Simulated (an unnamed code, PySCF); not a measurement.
# Timings for GeNH2Cl3: BLYP, CCSD(T) and more

GeNH2Cl3 (SMILES [NH2][Ge]([Cl])([Cl])[Cl]) has 7 atoms, and is taken here as neutral and with spin multiplicity 1. A run at the CCSD(T)/def2-TZVPP level (233 basis functions) needed 2.2 min in the unnamed code, on 4 threads of an Arm Neoverse V2. Every run below took under five minutes.

Neighbour distances: Ge–Cl 2.12 to 2.14 Å, Ge–N 1.80 Å, N–H 1.01 Å. Single points, run with the unnamed code. Each run used 4 threads of an Arm Neoverse V2.

| Method | Basis | Energy (hartree) | Correlation energy (hartree) | HOMO–LUMO gap (eV) | Dipole (D) | Wall time | Notes |
| --- | --- | --- | --- | --- | --- | --- | --- |
| BLYP-D4 | def2-TZVPP (233 functions) | −3513.82610 | – | 4.65 | – | 1.8 s |  |
| revPBE-D4 | def2-TZVPP (233 functions) | −3513.36973 | – | 4.80 | – | 1.8 s |  |
| B97M-V | def2-TZVPP (233 functions) | −3513.03146 | – | 5.55 | – | 7.0 s |  |
| r²SCAN-D4 | def2-TZVPP (233 functions) | −3513.66022 | – | 5.36 | 2.39 | 4.4 s | also forces |
| CAM-B3LYP-D4 | def2-TZVPP (233 functions) | −3513.92897 | – | 9.71 | – | 3.8 s |  |
| HSE06-D4 | def2-TZVPP (233 functions) | −3512.99055 | – | 6.47 | – | 3.6 s |  |
| PBE0-D4 | def2-TZVPP (233 functions) | −3513.01578 | – | 7.25 | – | 3.2 s |  |
| B2PLYP | def2-TZVPP (233 functions) | −3512.98640 | – | – | – | 4.8 s | 25 frozen orbitals |
| MP2 | def2-QZVPP (416 functions) | −3511.15094 | −1.35977 | – | – | 15 s | 25 frozen orbitals |
| RPA@PBE | def2-TZVPP (233 functions) | −3511.25103 | −1.61753 | – | – | 4.8 s | 25 frozen orbitals |
| CCSD(T) | def2-TZVPP (233 functions) | −3510.82184 | −1.11311 | – | – | 2.2 min | 25 frozen orbitals |

With matching settings and hardware, B2PLYP/def2-TZVPP took about 2.7 times as long as BLYP-D4/def2-TZVPP, RPA@PBE/def2-TZVPP about 2.6 times and CCSD(T)/def2-TZVPP about 74 times. No ratio to BLYP-D4/def2-TZVPP is drawn for r²SCAN-D4/def2-TZVPP or MP2/def2-QZVPP, since the runs differ in settings.

The geometry is the same as above. Single points with forces, run with PySCF 2.14.0. Hardware for each run: 1 thread of an Intel Xeon at 2.7 GHz.

| Method | Basis | Energy (hartree) | HOMO–LUMO gap (eV) | Dipole (D) |
| --- | --- | --- | --- | --- |
| SVWN5 | cc-pVDZ (105 functions) | −3505.64467 | 4.53 | 2.67 |
| r²SCAN | cc-pVDZ (105 functions) | −3513.56290 | 5.26 | 2.70 |
| HF | 6-31G* (104 functions) | −3509.27951 | 14.88 | 2.82 |
| B3LYP | 6-31G* (104 functions) | −3513.43564 | 6.51 | 2.73 |

The CCSD(T)/def2-TZVPP run was launched with `dft run in.yaml --threads 4 --pin off --events-out ev --progress --plain --max-ram 10444MiB`.

Each time is the wall time of a single run on a host shared with other jobs, which makes it rough. The unnamed code was a development build of December 2026, and later builds may differ in speed. Unless noted, its times include a search for a lower state from other starts. Results belong to these settings; their convergence is not shown here.
